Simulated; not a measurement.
# What PBE and HSE06 cost for SrBi2O4

The system is a crystal of composition SrBi2O4. A run at the HSE06 level (14 atoms, 4×4×4 k mesh) needed 4.8 min, on one NVIDIA H100 GPU and 2 threads of an AMD EPYC 7R13 (Zen 3). Every run below took under five minutes.

Cell: 14 atoms, space group C2/m, edges of 9.852, 9.852 and 5.990 Å, angles of 93.5°, 93.5° and 25.4°, 17.76 Å³ per atom. Single points with forces, stress and bands on a path, run with an electronic-structure code. Settings: no spin polarisation. Each run used one NVIDIA H100 GPU and 2 threads of an AMD EPYC 7R13 (Zen 3).

| Method | Basis | k mesh | Gap (eV) | Pressure (GPa) | Largest force (eV/Å) | Wall time | Notes |
| --- | --- | --- | --- | --- | --- | --- | --- |
| PBE | PAW, 420 eV | 6×6×4 | 2.68 | 4.6 | 0.509 | 55 s |  |
| r²SCAN | PAW, 500 eV | 6×6×4 | 3.11 | 1.1 | 0.044 | 39 s |  |
| HSE06 | PAW, 420 eV | 4×4×4 | 3.91 | 0.2 | 0.541 | 4.8 min | also fields on a grid |
| PBE0 | PAW, 420 eV | 4×4×4 | 4.61 | 0.1 | 0.539 | 4.5 min | also fields on a grid |

No ratio to PBE is drawn for r²SCAN, HSE06 or PBE0, since the runs differ in settings.

Starting cell: 14 atoms, space group C2/m, edges of 9.851, 9.851 and 6.071 Å, angles of 94.1°, 94.1° and 25.6°, 18.13 Å³ per atom. Relaxation of cell and atoms, computed with an electronic-structure code. Settings: plane waves to 500 eV with PAW; a 6×6×4 k mesh; no spin polarisation. r²SCAN+rVV10 took 2.9 min on one NVIDIA H100 GPU and 2 threads of an AMD EPYC 7R13 (Zen 3). Result: relaxed volume 17.76 Å³/atom, gap 3.07 eV.

Each time is the wall time of a single run on a host shared with other jobs, which makes it rough. Other jobs may have used the GPU too. The program was a development build of December 2026, and later builds may differ in speed. Gaps are read on the k mesh, which can miss the band edges. The results hold for the settings shown, and need not be converged.
